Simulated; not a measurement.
# The cost of calculations on C2H8NSb

C2H8NSb (SMILES C[CH](N)[SbH2]) has 12 atoms, and is taken here as neutral and with spin multiplicity 1. A run at the CCSD(T)/def2-TZVPP level (255 basis functions) needed 4.4 min, on 4 threads of an Arm Neoverse V1. Every run below took under five minutes.

Neighbour distances include: C–Sb 2.22 Å, C–N 1.45 Å, C–C 1.51 Å, Sb–H 1.71 Å. Single points, computed with an electronic-structure code. Settings: core potential. Each one ran with 4 threads of an Arm Neoverse V1.

| Method | Basis | Energy (hartree) | Correlation energy (hartree) | HOMO–LUMO gap (eV) | Dipole (D) | Wall time | Notes |
| --- | --- | --- | --- | --- | --- | --- | --- |
| PBE-D4 | def2-TZVPP (255 functions) | −375.87998 | – | 3.95 | 0.60 | 2.7 s | also forces |
| r²SCAN-D4 | def2-TZVPP (255 functions) | −376.07235 | – | 4.44 | 0.56 | 5.5 s | also forces |
| B3LYP-D4 | def2-TZVPP (255 functions) | −376.16515 | – | 5.38 | 0.52 | 5.0 s | also forces |
| PBE0-D4 | def2-TZVPP (255 functions) | −375.90847 | – | 5.81 | – | 3.0 s |  |
| ωB97X-V | def2-TZVPP (255 functions) | −375.99918 | – | 9.85 | – | 8.5 s |  |
| B2PLYP | def2-TZVPP (255 functions) | −375.72411 | – | – | – | 6.5 s | 7 frozen orbitals |
| MP2 | def2-QZVPP (493 functions) | −375.34011 | −1.21036 | – | – | 26 s | 7 frozen orbitals |
| CCSD(T) | def2-TZVPP (255 functions) | −375.11958 | −0.99840 | – | – | 4.4 min | 7 frozen orbitals |

With matching settings and hardware, r²SCAN-D4/def2-TZVPP took about 2.0 times as long as PBE-D4/def2-TZVPP, and B3LYP-D4/def2-TZVPP about 1.8 times. No ratio to PBE-D4/def2-TZVPP is drawn for the other higher levels, since the runs differ in settings.

The CCSD(T)/def2-TZVPP run was launched with `dft run in.yaml --threads 4 --pin off --events-out ev --progress --plain --max-ram 10444MiB`.

Times are wall-clock times, each measured once on a host shared with other jobs, which makes it rough. The times of the program are those of a development build of December 2026. Unless noted, its times include a search for a lower state from other starts. Results belong to these settings; their convergence is not shown here.
